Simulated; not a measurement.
Zr3O4 at 9 levels of theory: results, times and hardware

Zr3O4 has 7 atoms, and is taken here with a charge of +1 and with spin multiplicity 2. A run at the RPA@PBE/def2-TZVP level (244 basis functions) needed 24 s, on 4 threads of an Arm Neoverse V1, building on an earlier run. Every run below took under a minute.

Neighbour distances: Zr–Zr 2.88 to 2.96 Å, Zr–O 1.96 to 2.08 Å. Single points, run with an electronic-structure code. Settings: unrestricted; no search from other starts. Hardware for each run: 4 threads of an Arm Neoverse V1.

Method     Basis                      Energy (hartree)  Correlation energy (hartree)  Wall time  Notes
BLYP-D4    def2-TZVP (244 functions)  −442.24576        –                             24 s       core potential; started from an earlier run
PBE-D4     def2-TZVP (244 functions)  −442.08742        –                             12 s       core potential; started from an earlier run; also forces
r²SCAN-D4  def2-TZVP (244 functions)  −442.26852        –                             49 s       core potential; started from an earlier run
HF         STO-3G (101 functions)     −10805.55497      –                             8.0 s
LC-ωPBE    def2-TZVP (244 functions)  −442.14425        –                             31 s       core potential; started from an earlier run
PBE0-D4    def2-TZVP (244 functions)  −441.96844        –                             35 s       core potential; started from an earlier run
B2PLYP     def2-TZVP (244 functions)  −441.84708        –                             26 s       4 frozen orbitals; core potential; started from an earlier run
MP2        def2-TZVP (244 functions)  −441.13014        −1.81006                      14 s       4 frozen orbitals; core potential; started from an earlier run
RPA@PBE    def2-TZVP (244 functions)  −441.82822        −2.71984                      24 s       4 frozen orbitals; core potential; started from an earlier run

No ratio to PBE-D4/def2-TZVP is drawn for the higher levels, since the runs differ in settings. ⟨S²⟩ of the unrestricted determinant reaches 1.69, against 0.75 for a pure spin state.

The RPA@PBE/def2-TZVP run was launched with:
    dft run in.yaml --threads 4 --pin off --events-out ev --progress --plain --max-ram 4787MiB

Times are wall-clock times, each measured once on a host shared with other jobs, which makes it rough. The program was a development build of December 2026, and later builds may differ in speed. The results hold for the settings shown, and need not be converged.
